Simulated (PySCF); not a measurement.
# C6H9BOSi at 2 levels of theory: results, times and hardware

C6H9BOSi (SMILES [SiH3]OB1C=CC=CC=C1) has 18 atoms, and is taken here as neutral and with spin multiplicity 1. An NMR calculation at the PBE0/pcSseg-1 level (205 basis functions) needed 67 s in PySCF, on 1 thread of an Arm Neoverse N1.

Neighbour distances include: Si–O 1.66 Å, B–O 1.38 Å, C–C 1.37 to 1.43 Å, B–C 1.54 Å. NMR calculations, run with PySCF 2.14.0 (with in-house routines). Settings: pcSseg-1 (205 functions); density fitting. Each run used 1 thread of an Arm Neoverse N1.

| Method | Mean C shielding (ppm) | Mean H shielding (ppm) | HOMO–LUMO gap (eV) | Wall time | Notes |
| --- | --- | --- | --- | --- | --- |
| PBE0 | 34.9 | 24.48 | 4.87 | 67 s | continuum solvent, cyclohexane |
| ωB97X-D | 34.8 | 24.72 | 8.25 | 84 s |  |

No ratio is drawn from the two times, since the runs differ in settings.

Each time is the wall time of a single run on a shared host, where other jobs can slow it. Results belong to these settings; their convergence is not shown here.
